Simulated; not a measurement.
# What ωB97M-V and RPA@HSE06 cost for CH4O2Si

CH4O2Si (SMILES O=CO[SiH3]) has 8 atoms, and is taken here as neutral and with spin multiplicity 3, which need not be its ground state. A run at the RPA@HSE06/def2-TZVPD level (196 basis functions) needed 19 s, on 2 threads of an Arm Neoverse V2. Every run below took under a minute.

Neighbour distances: Si–O 1.70 Å, C–O 1.20 to 1.33 Å, Si–H 1.48 Å, C–H 1.10 Å. Single point, computed with an electronic-structure code. Settings: def2-TZVPD (196 functions); unrestricted. RPA@HSE06 (8 frozen orbitals) took 19 s on 2 threads of an Arm Neoverse V2. Result: energy −479.86567 hartree, correlation energy −1.06849 hartree.

Another geometry was used too. Neighbour distances: Si–O 1.72 Å, C–O 1.24 to 1.44 Å, Si–H 1.33 to 1.54 Å, C–H 1.06 Å. The geometry need not be a minimum. Single point, computed with an electronic-structure code. Settings: 6-31G* (68 functions); restricted open-shell; density fitting. ωB97M-V took 41 s on 2 threads of an Arm Neoverse V2. Result: energy −480.17142 hartree.

The RPA@HSE06/def2-TZVPD run was launched with `dft run in.yaml --threads 2 --pin off --events-out ev --progress --plain --max-ram 4352MiB`.

Times are wall-clock times, each measured once on a shared host, where other jobs can slow it. The program was a development build of December 2026, and later builds may differ in speed. Unless noted, its times include a search for a lower state from other starts. Results belong to these settings; their convergence is not shown here.
